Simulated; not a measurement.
# GeSiH2F3 at 2 levels of theory: results, times and hardware

GeSiH2F3 (SMILES F[SiH2].[F][Ge][F]) has 7 atoms, and is taken here as neutral and with spin multiplicity 2. A run at the r²SCAN-D4/def2-SVP level (102 basis functions) took 1.9 s, on 2 threads of an Intel Xeon 6975P-C (Granite Rapids). Every run below took under ten seconds.

Neighbour distances: Ge–F 1.82 to 1.83 Å, Si–F 1.63 Å, Si–H 1.45 to 1.48 Å. No bond of normal length joins GeF2 and SiH2F, which come within 2.53 Å. Single points, run with an electronic-structure code. Settings: unrestricted. Each run used 2 threads of an Intel Xeon 6975P-C (Granite Rapids).
- r²SCAN-D4 (def2-SVP, 102 functions; no search from other starts): 1.9 s; energy −2666.53600 hartree
- HF (STO-3G, 44 functions): 0.42 s; energy −2632.54174 hartree

No cost ratio is given, since the runs differ in settings.

The r²SCAN-D4/def2-SVP run was launched with `dft run input.yaml --threads 2 --pin off --max-ram 4350MiB --events-out events.jsonl --progress --plain --runs-dir runs`.

Times are wall-clock times, each measured once on a shared host, where other jobs can slow it. The program was a development build of December 2026, and later builds may differ in speed. Unless noted, its times include a search for a lower state from other starts. Results belong to these settings; their convergence is not shown here.
